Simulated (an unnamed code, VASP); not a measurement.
# What PBE and r²SCAN cost for ErH2

The system is a crystal of composition ErH2. A relaxation of cell and atoms at the r²SCAN level (3 atoms, 11×11×11 k mesh) finished in 69 min in VASP, with 1 MPI rank on an AMD EPYC (Zen 5).

Starting cell: 3 atoms, space group Fm-3m, edges of 3.623 Å, angles of 60°, 11.20 Å³ per atom. Relaxation of cell and atoms, run with VASP 6.6.1. Further output: populations. Settings: plane waves to 800 eV with PAW (Er, H); an 11×11×11 k mesh; spin-polarised. r²SCAN took 69 min with 1 MPI rank on an AMD EPYC (Zen 5). Result: relaxed volume 11.55 Å³/atom, no gap, net moment 2.90 μB.

The time of r²SCAN includes a first relaxation with PBE, which took 18 min.

The starting cell is the same as at the start above. Relaxation of cell and atoms, run with the unnamed code. Settings: plane waves to 770 eV with PAW (another set); a 16×16×16 k mesh; no spin polarisation. PBE result: relaxed volume 11.13 Å³/atom, no gap.

Each step of the r²SCAN run was launched with `mpirun -np 1 vasp_std > vasp.out`.

Each time is the wall time of a single run on a shared host, where other jobs can slow it. The unnamed code was a development build of December 2026. Some runs may not have reached the lowest state. The results hold for the settings shown, and need not be converged.
